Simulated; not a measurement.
# Lu2OsCu at 2 levels of theory: results, times and hardware

The system is a crystal of composition Lu2OsCu. A relaxation of cell and atoms at the r²SCAN level (4 atoms, 12×12×12 k mesh) needed 4.6 min, on 1 thread of an Arm Neoverse V1. Every run below took under five minutes.

Starting cell: 4 atoms, space group Fm-3m, edges of 4.764 Å, angles of 60°, 19.11 Å³ per atom. Relaxations of cell and atoms, run with an electronic-structure code. Settings: a 12×12×12 k mesh; no spin polarisation.
- PBE (plane waves to 420 eV with PAW): 90 s on 1 thread of an Arm Neoverse V2; relaxed volume 18.98 Å³/atom, no gap
- r²SCAN (plane waves to 500 eV with PAW): 4.6 min on 1 thread of an Arm Neoverse V1; relaxed volume 18.52 Å³/atom, no gap

No cost ratio is given, since the runs differ in hardware and settings.

The r²SCAN run was launched with `dft run input.yaml --threads 1 --pin off --max-ram 2560MiB --backend cpu --events-out ev --progress --plain --runs-dir out`.

Times are wall-clock times, each measured once on a shared host, where other jobs can slow it. The program was a development build of December 2026, and later builds may differ in speed. The results hold for the settings shown, and need not be converged.
